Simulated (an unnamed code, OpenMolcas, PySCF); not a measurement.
What PBE and CCSD(T) cost for CH7BSi

CH7BSi has 10 atoms, and is taken here as neutral and with spin multiplicity 1. A run at the CCSD(T)/def2-TZVPP level (202 basis functions) needed 47 s in the unnamed code, on 2 threads of an Arm Neoverse V1.

Neighbour distances include: B–Si 1.90 Å, B–C 1.58 Å, Si–H 1.49 to 1.63 Å, C–H 1.09 to 1.10 Å. Single points, run with the unnamed code. Hardware for each run: 2 threads of an Arm Neoverse V1.

Method     Basis                       Energy (hartree)  Correlation energy (hartree)  HOMO–LUMO gap (eV)  Wall time  Notes
BLYP-D4    def2-TZVPP (202 functions)  −356.60596        –                             –                   2.4 s
PBE-D4     def2-TZVPP (202 functions)  −356.39039        –                             –                   2.2 s
B97M-V     def2-TZVPP (202 functions)  −356.58780        –                             –                   9.5 s
r²SCAN-D4  def2-TZVPP (202 functions)  −356.57317        –                             –                   4.3 s
B3LYP-D4   def2-TZVPP (202 functions)  −356.68980        –                             –                   2.5 s
PBE0-D4    def2-TZVPP (202 functions)  −356.43652        –                             6.03                2.8 s
ωB97M-V    def2-TZVPP (202 functions)  −356.56666        –                             –                   9.0 s
PBE-QIDH   def2-TZVPP (202 functions)  −356.33433        –                             –                   5.5 s      7 frozen orbitals
MP2        def2-QZVPP (394 functions)  −356.00398        −0.45513                      –                   20 s       7 frozen orbitals
RPA@PBE    def2-TZVPP (202 functions)  −356.29933        −0.79809                      –                   5.5 s      7 frozen orbitals
CCSD(T)    def2-TZVPP (202 functions)  −356.03210        −0.49545                      –                   47 s       7 frozen orbitals

With matching settings and hardware, PBE-QIDH/def2-TZVPP took about 2.5 times as long as PBE-D4/def2-TZVPP, RPA@PBE/def2-TZVPP about 2.5 times and CCSD(T)/def2-TZVPP about 21 times. No ratio to PBE-D4/def2-TZVPP is drawn for MP2/def2-QZVPP, since the runs differ in settings.

Another geometry was used too. Neighbour distances include: B–Si 2.02 Å, B–C 1.55 Å, Si–H 1.49 Å, C–H 1.09 to 1.11 Å. Single points, computed with PySCF 2.14.0. Settings: 6-311+G** (116 functions). Each one ran with 1 thread of an Intel Xeon at 2.7 GHz.

Method   Energy (hartree)  Correlation energy (hartree)  HOMO–LUMO gap (eV)  Dipole (D)  Notes
PBE      −356.38278        –                             3.94                1.22
r²SCAN   −356.57151        –                             4.53                1.21
PBE0     −356.43261        –                             6.13                1.20
CCSD(T)  −355.97142        −0.41651                      –                   –           7 frozen orbitals

The geometry is the same as just above. Single points, run with OpenMolcas 26.06. Settings: 6-311+G** (116 functions). Each run used 1 thread of an AMD EPYC 7R43 (Zen 3).

Method   Energy (hartree)  Correlation energy (hartree)  HOMO–LUMO gap (eV)  Dipole (D)  Notes
PBE      −356.38278        –                             3.94                1.22        also forces
r²SCAN   −356.57152        –                             4.53                1.21        also forces
HF       −355.55491        –                             12.17               1.14        also forces
B3LYP    −356.68521        –                             5.76                1.18        also forces
B2PLYP   −356.43378        –                             –                   –           7 frozen orbitals
MP2      −355.90524        −0.35033                      –                   –           7 frozen orbitals
CCSD(T)  −355.97142        −0.41651                      –                   –           7 frozen orbitals; Cholesky decomposition

The CCSD(T)/def2-TZVPP run was launched with:
    dft run in.yaml --threads 2 --pin off --events-out ev --progress --plain --max-ram 4352MiB

Times are wall-clock times, each measured once on a host shared with other jobs, which makes it rough. The times of the unnamed code are those of a development build of December 2026. Unless noted, its times include a search for a lower state from other starts. Results belong to these settings; their convergence is not shown here.
